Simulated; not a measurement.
# C5H6FNSe at 2 levels of theory: results, times and hardware

C5H6FNSe (SMILES N#CC1(F)CCC[Se]1) has 14 atoms, and is taken here as neutral and with spin multiplicity 1. A run at the r²SCAN-D4/def2-SVP level (160 basis functions) took 2.7 s, on 4 threads of an Arm Neoverse V1. Every run below took under ten seconds.

Neighbour distances include: C–Se 1.98 to 2.02 Å, C–F 1.38 Å, C–N 1.14 Å, C–C 1.44 to 1.53 Å. Single points, run with an electronic-structure code. Hardware for each run: 4 threads of an Arm Neoverse V1.
- r²SCAN-D4 (def2-SVP, 160 functions; no search from other starts): 2.7 s; energy −2749.51841 hartree
- HF (STO-3G, 59 functions): 0.32 s; energy −2715.86308 hartree

No cost ratio is given, since the runs differ in settings.

The r²SCAN-D4/def2-SVP run was launched with `dft run input.yaml --threads 4 --pin off --max-ram 7830MiB --events-out events.jsonl --progress --plain --runs-dir runs`.

Times are wall-clock times, each measured once on a shared host, where other jobs can slow it. The times of the program are those of a development build of December 2026. Unless noted, its times include a search for a lower state from other starts. The results hold for the settings shown, and need not be converged.
